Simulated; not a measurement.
# What PBE and CCSDT(Q) cost for AlGeNH

AlGeNH has 4 atoms, and is taken here with a charge of +1 and with spin multiplicity 3, which need not be its ground state. A run at the CCSDT(Q)/cc-pVDZ level (64 basis functions) needed 2.1 min, on 1 thread of an Intel Xeon at 2.8 GHz. Every run below took under five minutes.

Neighbour distances: Ge–N 1.88 Å, Al–N 1.81 Å, Al–H 1.61 Å. Single points, run with an electronic-structure code. Each run used 1 thread of an Intel Xeon at 2.8 GHz.

| Method | Basis | Energy (hartree) | Correlation energy (hartree) | Wall time | Notes |
| --- | --- | --- | --- | --- | --- |
| PBE | cc-pVDZ (64 functions) | −2373.87334 | – | 11 s | unrestricted |
| revPBE | cc-pVDZ (64 functions) | −2374.16621 | – | 12 s | unrestricted |
| r²SCAN | cc-pVDZ (64 functions) | −2374.31357 | – | 35 s | unrestricted; also forces |
| HF | cc-pVDZ (64 functions) | −2371.97801 | – | 12 s | unrestricted |
| B3LYP | cc-pVDZ (64 functions) | −2374.45309 | – | 12 s | unrestricted |
| BHLYP | cc-pVDZ (64 functions) | −2374.34013 | – | 4.9 s | unrestricted |
| PBE0 | cc-pVDZ (64 functions) | −2373.94028 | – | 9.5 s | unrestricted; also forces |
| B2PLYP | cc-pVDZ (64 functions) | −2373.80124 | – | 10 s | 20 frozen orbitals; unrestricted |
| RPA@PBE | cc-pVDZ (64 functions) | −2372.37457 | −0.45926 | 17 s | 20 frozen orbitals; unrestricted |
| SC-NEVPT2(10,10) | cc-pVDZ (64 functions) | −2372.20219 | – | 41 s | frozen core; restricted open-shell |
| CCSD(T) | cc-pVDZ (64 functions) | −2372.25084 | −0.27859 | 50 s | 20 frozen orbitals; restricted open-shell; also forces |
| CCSDT | STO-3G (33 functions) | −2344.99304 | −0.14965 | 51 s | 15 frozen orbitals; restricted open-shell; also forces |
| CCSDT(Q) | cc-pVDZ (64 functions) | −2372.25389 | −0.27587 | 2.1 min | 20 frozen orbitals; unrestricted |

No ratio to PBE/cc-pVDZ is drawn for the higher levels, because of different settings or searches for a lower state.

The CCSDT(Q)/cc-pVDZ run was launched with `dft run in.yaml --threads 1 --pin off --events-out ev --progress --plain --max-ram 2393MiB`.

Times are wall-clock times, each measured once on a shared host, where other jobs can slow it. The times of the program are those of a development build of December 2026. Unless noted, its times include a search for a lower state from other starts. Results belong to these settings; their convergence is not shown here.
